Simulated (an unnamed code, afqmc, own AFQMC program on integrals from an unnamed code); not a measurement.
# The cost of calculations on AlGeH4

AlGeH4 has 6 atoms, and is taken here as neutral and with spin multiplicity 2. A run at the CCSD(T)/def2-QZVPP level (279 basis functions) took 12 s in the unnamed code, on one NVIDIA H100 GPU and 1 thread of an AMD EPYC 7R13 (Zen 3).

Neighbour distances: Al–Ge 2.66 Å, Ge–H 1.73 Å, Al–H 1.58 to 1.76 Å. Single points, run with the unnamed code.

| Method | Basis | Energy (hartree) | Correlation energy (hartree) | Wall time | Hardware | Notes |
| --- | --- | --- | --- | --- | --- | --- |
| PBE | cc-pVDZ (65 functions) | −2321.28271 | – | 2.6 s | 1 thread, Arm Neoverse V1 | unrestricted |
| r²SCAN | cc-pVDZ (65 functions) | −2321.70555 | – | 6.5 s | 1 thread, Arm Neoverse V1 | unrestricted |
| HF | cc-pVDZ (65 functions) | −2319.53364 | – | 2.2 s | 1 thread, Arm Neoverse V1 | unrestricted |
| B3LYP | cc-pVDZ (65 functions) | −2321.82200 | – | 3.8 s | 1 thread, Arm Neoverse V1 | unrestricted |
| PBE0 | cc-pVDZ (65 functions) | −2321.36597 | – | 3.7 s | 1 thread, Arm Neoverse V1 | unrestricted |
| ωB97M-V | cc-pVDZ (65 functions) | −2321.59854 | – | 16 s | 1 thread, Arm Neoverse V1 | unrestricted |
| B2PLYP | cc-pVDZ (65 functions) | −2321.19868 | – | 3.7 s | 1 thread, Arm Neoverse V1 | 19 frozen orbitals; unrestricted |
| MP2 | cc-pVDZ (65 functions) | −2319.70739 | −0.17754 | 1.7 s | 1 thread, Arm Neoverse V1 | 14 frozen orbitals; restricted open-shell |
| RPA@PBE | cc-pVDZ (65 functions) | −2319.84547 | −0.34294 | 3.3 s | 1 thread, Arm Neoverse V1 | 19 frozen orbitals; unrestricted |
| SC-NEVPT2(9,9) | cc-pVDZ (65 functions) | −2319.68626 | – | 14 s | 1 thread, Arm Neoverse V1 | frozen core; restricted open-shell |
| CCSD(T) | cc-pVDZ (65 functions) | −2319.73589 | −0.20226 | 5.5 s | 1 thread, Arm Neoverse V1 | 19 frozen orbitals; unrestricted |
| CCSD(T) | def2-QZVPP (279 functions) | −2319.87491 | −0.24713 | 12 s | 1 × NVIDIA H100 + 1 thread, AMD EPYC 7R13 (Zen 3) | 19 frozen orbitals; unrestricted |
| CCSDT(Q) | cc-pVDZ (65 functions) | −2319.73719 | −0.20354 | 64 s | 1 thread, Arm Neoverse V1 | 19 frozen orbitals; unrestricted |

No ratio to PBE/cc-pVDZ is drawn for the higher levels, because of different hardware or settings or searches for a lower state. CCSDT(Q)/cc-pVDZ lies 1.30 millihartree below CCSD(T)/cc-pVDZ.

The geometry is the same as above. Single point, run with afqmc (an in-house AFQMC program). Settings: 6-31G (48 functions); unrestricted; 11 correlated electrons; integrals made beforehand; AFQMC/HF (phaseless, with the HF trial state; statistical error 0.49 millihartree). Result: energy −2319.28725 hartree.

The CCSD(T)/def2-QZVPP run was launched with `dft run in.yaml --threads 1 --pin off --events-out ev --progress --plain --max-ram 24576MiB --backend cuda --devices 0, --max-vram 18GiB`.

Times are wall-clock times, each measured once on a shared host, where other jobs can slow it. Other jobs may have used the GPU too. The times of the unnamed code are those of a development build of December 2026. Unless noted, its times include a search for a lower state from other starts. The results hold for the settings shown, and need not be converged.
